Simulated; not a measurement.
# What r²SCAN and CCSD(T) cost for CH3FGaO

CH3FGaO (SMILES [CH2+][O][GaH][F]) has 7 atoms, and is taken here with a charge of +1 and with spin multiplicity 1. A run at the CCSD(T)/def2-TZVP level (159 basis functions) took 35 s, on 2 threads of an Intel Xeon Platinum 8259CL (Cascade Lake). Every run below took under a minute.

Neighbour distances include: Ga–F 1.72 Å, Ga–O 1.98 Å, C–O 1.23 Å, Ga–H 1.52 Å. Single points, run with an electronic-structure code. Each one ran with 2 threads of an Intel Xeon Platinum 8259CL (Cascade Lake).

| Method | Basis | Energy (hartree) | Correlation energy (hartree) | HOMO–LUMO gap (eV) | Wall time | Notes |
| --- | --- | --- | --- | --- | --- | --- |
| PBE0 | def2-TZVPD (198 functions) | −2139.19388 | – | 6.99 | 5.4 s | also forces |
| CCSD(T) | def2-TZVP (159 functions) | −2137.92022 | −0.87436 | – | 35 s | 12 frozen orbitals |

No ratio is drawn from the two times, since the runs differ in settings.

Another geometry was used too. Neighbour distances include: Ga–F 1.72 Å, Ga–O 2.01 Å, C–O 1.22 Å, Ga–H 1.50 Å. Single point, computed with an electronic-structure code. Settings: def2-SVP (89 functions); no search from other starts. r²SCAN-D4 took 1.3 s on 2 threads of an Intel Xeon Platinum 8259CL (Cascade Lake). Result: energy −2139.04705 hartree, HOMO–LUMO gap 4.71 eV.

The CCSD(T)/def2-TZVP run was launched with `dft run input.yaml --threads 2 --pin off --max-ram 4350MiB --events-out events.jsonl --progress --plain --runs-dir runs`.

Each time is the wall time of a single run on a shared host, where other jobs can slow it. The program was a development build of December 2026, and later builds may differ in speed. Unless noted, its times include a search for a lower state from other starts. The results hold for the settings shown, and need not be converged.
